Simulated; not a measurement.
# MoSi127: results and run times by method

The system is a supercell of composition MoSi127. A run at the HSE06 level (128 atoms, 1×1×1 shifted k mesh) took 54 s, on one NVIDIA H100 GPU and 4 threads of an AMD EPYC 7R13 (Zen 3), building on an earlier run. Every run below took under a minute.

Cell: 128 atoms, edges of 15.471 Å, angles of 60°, 20.46 Å³ per atom. Single points with forces, run with an electronic-structure code. Settings: no spin polarisation. Hardware for each run: one NVIDIA H100 GPU and 4 threads of an AMD EPYC 7R13 (Zen 3).

| Method | Basis | k mesh | Gap (eV) | Largest force (eV/Å) | Wall time | Notes |
| --- | --- | --- | --- | --- | --- | --- |
| PBE | PAW (an earlier set), 420 eV | 2×2×2 shifted | none | 0.251 | 20 s | started from an earlier run; also populations and analysis of states |
| r²SCAN | PAW (an earlier set), 500 eV | 2×2×2 shifted | none | 0.260 | 12 s |  |
| HSE06 | PAW (an earlier set), 420 eV | 1×1×1 shifted | 0.90 | 0.247 | 54 s | started from an earlier run; also populations and analysis of states |

No ratio to PBE is drawn for r²SCAN or HSE06, since the runs differ in settings.

Each time is the wall time of a single run on a host shared with other jobs, which makes it rough. Other jobs may have used the GPU too. The program was a development build of December 2026, and later builds may differ in speed. Gaps lie between the cell's highest filled and lowest empty level on the k mesh. Results belong to these settings; their convergence is not shown here.
